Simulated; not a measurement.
# KHfO2 at 2 levels of theory: results, times and hardware

The system is a crystal of composition KHfO2. A run at the r²SCAN level (4 atoms, 12×12×12 k mesh) needed 65 s, on 1 thread of an Intel Xeon at 2.5 GHz (Skylake/Cascade Lake). Every run below took under five minutes.

Starting cell: 4 atoms, space group R-3m, edges of 6.978 Å, angles of 28°, 16.59 Å³ per atom. Relaxation of cell and atoms, computed with an electronic-structure code. Settings: plane waves to 420 eV with PAW; a 7×7×7 k mesh; no spin polarisation. PBE took 55 s on 1 thread of an Intel Xeon at 2.5 GHz (Skylake/Cascade Lake). Result: relaxed volume 14.28 Å³/atom, no gap.

Another cell: 4 atoms, space group R-3m, edges of 6.557 Å, angles of 28.5°, 14.20 Å³ per atom. Single point with forces and stress, computed with an electronic-structure code. Settings: plane waves to 500 eV with PAW; a 12×12×12 k mesh; no spin polarisation. r²SCAN took 65 s on 1 thread of an Intel Xeon at 2.5 GHz (Skylake/Cascade Lake). Result: no gap, pressure −3.8 GPa, largest force 0.231 eV/Å.

The r²SCAN run was launched with `dft run input.yaml --threads 1 --pin off --max-ram 2560MiB --backend cpu --events-out ev --progress --plain --runs-dir out`.

Each time is the wall time of a single run on a shared host, where other jobs can slow it. The times of the program are those of a development build of December 2026. Results belong to these settings; their convergence is not shown here.
